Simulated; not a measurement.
# The cost of calculations on Ti30InO64

The system is a supercell of composition Ti30InO64 with a charge of −4 per cell. A run at the r²SCAN level (95 atoms, 1×1×1 k mesh) took 21 s, on 8 threads of an Intel Xeon 6975P-C (Granite Rapids). Every run below took under a minute.

Cell: 95 atoms, edges of 11.017, 11.017 and 13.134 Å, angles of 53.4°, 53.4° and 73.2°, 10.76 Å³ per atom. Single points with forces, run with an electronic-structure code. Settings: spin-polarised; total moment held. Each one ran with 8 threads of an Intel Xeon 6975P-C (Granite Rapids).
- PBE (plane waves to 420 eV with PAW (an earlier set); 1×1×1 shifted mesh): 24 s; gap 0.06 eV, largest force 0.125 eV/Å, net moment 1.00 μB
- r²SCAN (plane waves to 500 eV with PAW (an earlier set); 1×1×1 mesh): 21 s; gap 0.10 eV, largest force 0.258 eV/Å, net moment 1.00 μB

No ratio is drawn from the two times, since the runs differ in settings.

The r²SCAN run was launched with `dft run input.yaml --threads 8 --pin off --max-ram 19783MiB --backend cpu --events-out ev --progress --plain --runs-dir out`.

Each time is the wall time of a single run on a shared host, where other jobs can slow it. The program was a development build of December 2026, and later builds may differ in speed. With spin, its times can include a search for a lower state. Gaps lie between the cell's highest filled and lowest empty level on the k mesh. The 1×1×1 mesh is coarse, and a denser one would cost more. Some runs may not have reached the lowest state. Results belong to these settings; their convergence is not shown here.
